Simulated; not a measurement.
AsSe: results and run times by method

AsSe has 2 atoms, and is taken here with a charge of +1 and with spin multiplicity 5, which need not be its ground state. A run at the CCSDT(Q)/cc-pVDZ level (54 basis functions) finished in 28 s, on 1 thread of an AMD EPYC. Every run below took under a minute.

Neighbour distances: As–Se 2.28 Å. Single points, computed with an electronic-structure code. Each run used 1 thread of an AMD EPYC.

Method          Basis                    Energy (hartree)  Correlation energy (hartree)  Wall time  Notes
PBE             cc-pVDZ (54 functions)   −4636.24873       –                             10 s       unrestricted
r²SCAN          cc-pVDZ (54 functions)   −4636.92093       –                             21 s       unrestricted; also forces
HF              cc-pVDZ (54 functions)   −4633.65464       –                             7.0 s      unrestricted
B3LYP           cc-pVDZ (54 functions)   −4637.01773       –                             8.0 s      unrestricted
BHLYP           cc-pVDZ (54 functions)   −4636.92855       –                             8.5 s      unrestricted
HSE06           cc-pVDZ (54 functions)   −4636.39877       –                             7.0 s      unrestricted
B2PLYP          cc-pVDZ (54 functions)   −4636.10665       –                             8.5 s      28 frozen orbitals; unrestricted
MP2             6-31G* (70 functions)    −4633.25058       −0.12577                      6.0 s      28 frozen orbitals; unrestricted
RPA@PBE         cc-pVDZ (54 functions)   −4633.88102       −0.25146                      17 s       28 frozen orbitals; unrestricted
SC-NEVPT2(4,6)  cc-pVDZ (54 functions)   −4633.78371       –                             40 s       frozen core; restricted open-shell
CCSD(T)         cc-pVDZ (54 functions)   −4633.81422       −0.15958                      18 s       28 frozen orbitals; unrestricted; also forces
CCSDT           def2-SVP (64 functions)  −4633.30319       −0.17575                      44 s       28 frozen orbitals; restricted open-shell
CCSDT(Q)        cc-pVDZ (54 functions)   −4633.81543       −0.16079                      28 s       28 frozen orbitals; unrestricted

No ratio to PBE/cc-pVDZ is drawn for the higher levels, because of different settings or searches for a lower state. CCSDT(Q)/cc-pVDZ lies 1.21 millihartree below CCSD(T)/cc-pVDZ. A busy host probably lengthened the runs of HF/cc-pVDZ and BHLYP/cc-pVDZ.

The CCSDT(Q)/cc-pVDZ run was launched with:
    dft run in.yaml --threads 1 --pin off --events-out ev --progress --plain --max-ram 2393MiB

Times are wall-clock times, each measured once on a shared host, where other jobs can slow it. The times of the program are those of a development build of December 2026. Unless noted, its times include a search for a lower state from other starts. Results belong to these settings; their convergence is not shown here.
